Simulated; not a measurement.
# The cost of calculations on AlSi2H6

AlSi2H6 (SMILES [AlH][SiH].[SiH4]) has 9 atoms, and is taken here as neutral and with spin multiplicity 2. A run at the r²SCAN-D4/def2-SVP level (84 basis functions) finished in 2.8 s, on 2 threads of an Intel Xeon Platinum 8259CL (Cascade Lake).

Neighbour distances: Al–Si 2.32 Å, Si–H 1.47 to 1.57 Å, Al–H 1.64 Å. No bond of normal length joins AlSiH2 and SiH4, which come within 2.57 Å. Single points, run with an electronic-structure code. Settings: unrestricted. Each one ran with 2 threads of an Intel Xeon Platinum 8259CL (Cascade Lake).

| Method | Basis | Energy (hartree) | Wall time | Notes |
| --- | --- | --- | --- | --- |
| r²SCAN-D4 | def2-SVP (84 functions) | −824.55170 | 2.8 s | no search from other starts |
| HF | STO-3G (33 functions) | −813.51906 | 0.40 s |  |

No cost ratio is given, since the runs differ in settings.

The r²SCAN-D4/def2-SVP run was launched with `dft run input.yaml --threads 2 --pin off --max-ram 4350MiB --events-out events.jsonl --progress --plain --runs-dir runs`.

Times are wall-clock times, each measured once on a host shared with other jobs, which makes it rough. The program was a development build of December 2026, and later builds may differ in speed. Unless noted, its times include a search for a lower state from other starts. Results belong to these settings; their convergence is not shown here.
